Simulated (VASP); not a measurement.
The cost of calculations on UBiSb

The system is a periodic cell of composition UBiSb. A run at the r²SCAN-D4+U level (6 atoms, 6×6×4 k mesh) took 24 min in VASP, with 4 MPI ranks on an Intel Xeon Platinum 8375C (Ice Lake).

Cell: 6 atoms, edges of 4.349, 4.349 and 8.642 Å, angles of 90°, 90° and 90.2°, 27.24 Å³ per atom. Single point with forces, stress and populations, run with VASP 6.6.1. Settings: plane waves to 500 eV with PAW (Bi_d, Sb, U); an 8×8×4 k mesh; spin-polarised. PBEsol took 8.8 min with 4 MPI ranks on an Intel Xeon Platinum 8559C (Emerald Rapids). Result: no gap, pressure −0.3 GPa, largest force 0.026 eV/Å, net moment 3.85 μB.

Another cell: 6 atoms, space group P4/nmm, edges of 4.497, 4.497 and 9.077 Å, angles of 90°, 30.59 Å³ per atom. Single point with forces, stress and populations, run with VASP 6.6.1. Settings: plane waves to 800 eV with PAW (Bi_d, Sb, U); a 6×6×4 k mesh; spin-polarised. r²SCAN-D4+U (U = 2 eV on U) took 24 min with 4 MPI ranks on an Intel Xeon Platinum 8375C (Ice Lake). Result: no gap, pressure −2.3 GPa, largest force 0.314 eV/Å.

The time of r²SCAN-D4+U includes a first step with PBE, which took 8.0 min.

Each step of the r²SCAN-D4+U run was launched with:
    mpirun -np 4 vasp_std > vasp.out

Each time is the wall time of a single run on a shared host, where other jobs can slow it. Some runs may not have reached the lowest state. The results hold for the settings shown, and need not be converged.
